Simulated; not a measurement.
# C2H11AlSi: results and run times by method

C2H11AlSi has 15 atoms, and is taken here as neutral and with spin multiplicity 1. A run at the CCSD(T)/def2-TZVPP level (300 basis functions) took 60 s, on 8 threads of an Intel Xeon Platinum 8488C (Sapphire Rapids). Every run below took under five minutes.

Neighbour distances include: Al–Si 2.47 Å, Al–C 1.96 Å, Si–H 1.49 Å, C–H 1.09 to 1.10 Å. No bond of normal length joins C2H9AlSi and H2, which come within 2.28 Å. The geometry need not be a minimum. Single points, computed with an electronic-structure code. Each one ran with 8 threads of an Intel Xeon Platinum 8488C (Sapphire Rapids).

| Method | Basis | Energy (hartree) | Correlation energy (hartree) | HOMO–LUMO gap (eV) | Wall time | Notes |
| --- | --- | --- | --- | --- | --- | --- |
| LDA | def2-TZVPP (300 functions) | −611.72117 | – | – | 1.0 s |  |
| PBE-D4 | def2-TZVPP (300 functions) | −614.36295 | – | – | 1.4 s |  |
| B97M-V | def2-TZVPP (300 functions) | −614.64488 | – | – | 4.1 s |  |
| r²SCAN-D4 | def2-TZVPP (300 functions) | −614.66744 | – | – | 2.1 s |  |
| HF | STO-3G (39 functions) | −605.81673 | – | – | 0.20 s |  |
| B3LYP-D4 | def2-TZVPP (300 functions) | −614.85165 | – | – | 1.9 s |  |
| PBE0-D4 | def2-TZVPP (300 functions) | −614.43728 | – | 6.36 | 2.4 s |  |
| ωB97M-V | def2-TZVPP (300 functions) | −614.65770 | – | – | 4.3 s |  |
| B2PLYP | def2-TZVPP (300 functions) | −614.44561 | – | – | 3.5 s | 12 frozen orbitals |
| MP2 | def2-QZVPP (584 functions) | −613.67193 | −0.64486 | – | 15 s | 12 frozen orbitals |
| RPA@PBE | def2-TZVPP (300 functions) | −614.08596 | −1.12969 | – | 3.6 s | 12 frozen orbitals |
| CCSD(T) | def2-TZVPP (300 functions) | −613.70588 | −0.69929 | – | 60 s | 12 frozen orbitals |

On like hardware and at like settings, B2PLYP/def2-TZVPP took about 2.4 times as long as PBE-D4/def2-TZVPP, RPA@PBE/def2-TZVPP about 2.5 times and CCSD(T)/def2-TZVPP about 41 times. No ratio to PBE-D4/def2-TZVPP is drawn for MP2/def2-QZVPP, since the runs differ in settings.

The CCSD(T)/def2-TZVPP run was launched with `dft run in.yaml --threads 8 --pin off --events-out ev --progress --plain --max-ram 19148MiB`.

Each time is the wall time of a single run on a host shared with other jobs, which makes it rough. The program was a development build of December 2026, and later builds may differ in speed. Unless noted, its times include a search for a lower state from other starts. The results hold for the settings shown, and need not be converged.
